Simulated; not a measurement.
# C4H6O2S at 3 levels of theory: results, times and hardware

C4H6O2S (SMILES CC(=O)OC1CS1) has 13 atoms, and is taken here as neutral and with spin multiplicity 1. A run at the CCSD(T)/def2-SVP level (132 basis functions) finished in 20 s, on 4 threads of an Arm Neoverse V1. Every run below took under a minute.

Neighbour distances: C–S 1.81 to 1.82 Å, C–O 1.20 to 1.39 Å, C–C 1.47 to 1.50 Å, C–H 1.09 to 1.10 Å. Single points, run with an electronic-structure code. Each one ran with 4 threads of an Arm Neoverse V1.

| Method | Basis | Energy (hartree) | Correlation energy (hartree) | Wall time | Notes |
| --- | --- | --- | --- | --- | --- |
| MP2 | def2-TZVPP (312 functions) | −703.63315 | −1.29081 | 7.2 s | 11 frozen orbitals |
| CCSD(T) | def2-SVP (132 functions) | −702.96414 | −1.11662 | 20 s | 11 frozen orbitals |

No ratio is drawn from the two times, since the runs differ in settings.

Another geometry was used too. Neighbour distances: C–S 1.80 to 1.81 Å, C–O 1.20 to 1.39 Å, C–C 1.48 to 1.50 Å, C–H 1.08 to 1.09 Å. Single point, computed with an electronic-structure code. Settings: def2-SVP (132 functions); no search from other starts. r²SCAN-D4 took 1.8 s on 4 threads of an Arm Neoverse V1. Result: energy −704.11928 hartree.

The CCSD(T)/def2-SVP run was launched with `dft run input.yaml --threads 4 --pin off --max-ram 7830MiB --events-out events.jsonl --progress --plain --runs-dir runs`.

Times are wall-clock times, each measured once on a shared host, where other jobs can slow it. The times of the program are those of a development build of December 2026. Unless noted, its times include a search for a lower state from other starts. Results belong to these settings; their convergence is not shown here.
